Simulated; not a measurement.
# CH4SSeSi: results and run times by method

CH4SSeSi has 8 atoms, and is taken here with a charge of −1 and with spin multiplicity 2. A run at the r²SCAN/x2c-TZVPPall level (219 basis functions) needed 6.5 s, on 4 threads of an AMD EPYC 7B13 (Zen 3). Every run below took under ten seconds.

Neighbour distances include: C–Se 1.78 Å, C–S 1.71 Å, Si–C 1.88 Å, S–H 1.35 Å. Single point with forces, run with an electronic-structure code. Settings: x2c-TZVPPall (219 functions); unrestricted. r²SCAN took 6.5 s on 4 threads of an AMD EPYC 7B13 (Zen 3). Result: energy −3159.74610 hartree.

Another geometry was used too. Neighbour distances include: C–Se 1.73 Å, C–S 1.77 Å, Si–C 1.79 Å, S–H 1.38 Å. The geometry need not be a minimum. Single point, computed with an electronic-structure code. Settings: 6-31G (70 functions); restricted open-shell. HSE06 took 2.4 s on 4 threads of an AMD EPYC 7B13 (Zen 3). Result: energy −3128.65066 hartree.

The r²SCAN/x2c-TZVPPall run was launched with `dft run in.yaml --threads 4 --pin off --events-out ev --progress --plain --max-ram 10444MiB`.

Each time is the wall time of a single run on a host shared with other jobs, which makes it rough. The times of the program are those of a development build of December 2026. Unless noted, its times include a search for a lower state from other starts. The results hold for the settings shown, and need not be converged.
